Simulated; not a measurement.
# Timings for NaBS2: PBE, G₀W₀@PBE and more

The system is a crystal of composition NaBS2. A run at the G₀W₀@PBE level (4 atoms, 4×4×4 k mesh) needed 1.9 min, on 2 threads of an Intel Xeon Platinum 8488C (Sapphire Rapids). Every run below took under five minutes.

Cell: 4 atoms, space group R3m, edges of 7.247 Å, angles of 27.4°, 17.81 Å³ per atom. Single points, run with an electronic-structure code. Settings: plane waves to 420 eV with PAW; no spin polarisation.
- PBE (6×6×6 mesh; also forces and stress): 1.2 s on 4 threads of an Arm Neoverse V1; gap 0.65 eV, pressure 1.0 GPa, largest force 0.194 eV/Å
- HSE06 (4×4×4 mesh; also forces and stress): 12 s on 4 threads of an Arm Neoverse V1; gap 1.47 eV, pressure −0.4 GPa, largest force 0.210 eV/Å
- G₀W₀@HSE06 (4×4×4 mesh; 267 empty bands; screening to 140 eV; contour deformation): 3.5 min on 2 threads of an Intel Xeon Platinum 8488C (Sapphire Rapids); gap 1.96 eV
- G₀W₀@LDA (4×4×4 mesh; 267 empty bands; screening to 140 eV; contour deformation): 1.9 min on 2 threads of an Intel Xeon Platinum 8488C (Sapphire Rapids); gap 1.26 eV
- G₀W₀@PBE (4×4×4 mesh; 267 empty bands; screening to 140 eV; contour deformation): 1.9 min on 2 threads of an Intel Xeon Platinum 8488C (Sapphire Rapids); gap 1.37 eV

No ratio to PBE is drawn for the higher levels, since the runs differ in hardware or settings. The 1.96 eV of G₀W₀@HSE06 is a quasiparticle gap; its starting point has 1.47 eV.

The G₀W₀@PBE run was launched with `dft run input.yaml --threads 2 --pin off --max-ram 3686MiB --backend cpu --events-out ev --progress --plain --runs-dir out`.

Each time is the wall time of a single run on a host shared with other jobs, which makes it rough. The program was a development build of December 2026, and later builds may differ in speed. Gaps are read on the k mesh, which can miss the band edges. Results belong to these settings; their convergence is not shown here.
